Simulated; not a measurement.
# Timings for CH4F2GaS: r²SCAN, CCSD(T) and more

CH4F2GaS (SMILES C[SH+][Ga]([F])[F]) has 9 atoms, and is taken here with a charge of +1 and with spin multiplicity 1. A run at the CCSD(T)/def2-SVP level (112 basis functions) finished in 9.3 s, on 2 threads of an Intel Xeon 6975P-C (Granite Rapids).

Neighbour distances include: Ga–S 2.33 Å, Ga–F 1.71 Å, C–S 1.83 Å, S–H 1.36 Å. Single points, run with an electronic-structure code. Each one ran with 2 threads of an Intel Xeon 6975P-C (Granite Rapids).

| Method | Basis | Energy (hartree) | Correlation energy (hartree) | HOMO–LUMO gap (eV) | Wall time | Notes |
| --- | --- | --- | --- | --- | --- | --- |
| PBE0 | def2-TZVPD (253 functions) | −2562.54551 | – | 7.57 | 7.2 s | also forces |
| MP2 | def2-TZVPP (239 functions) | −2560.87464 | −1.06435 | – | 4.8 s | 17 frozen orbitals |
| CCSD(T) | def2-SVP (112 functions) | −2560.01670 | −0.90045 | – | 9.3 s | 17 frozen orbitals |

No ratio to PBE0/def2-TZVPD is drawn for MP2/def2-TZVPP or CCSD(T)/def2-SVP, since the runs differ in settings.

Another geometry was used too. Neighbour distances include: Ga–S 2.43 Å, Ga–F 1.73 to 1.75 Å, C–S 1.82 Å, S–H 1.36 Å. Single point, computed with an electronic-structure code. Settings: def2-SVP (112 functions); no search from other starts. r²SCAN-D4 took 1.3 s on 2 threads of an Intel Xeon 6975P-C (Granite Rapids). Result: energy −2562.34459 hartree, HOMO–LUMO gap 5.29 eV.

The CCSD(T)/def2-SVP run was launched with `dft run input.yaml --threads 2 --pin off --max-ram 4350MiB --events-out events.jsonl --progress --plain --runs-dir runs`.

Times are wall-clock times, each measured once on a host shared with other jobs, which makes it rough. The times of the program are those of a development build of December 2026. Unless noted, its times include a search for a lower state from other starts. Results belong to these settings; their convergence is not shown here.
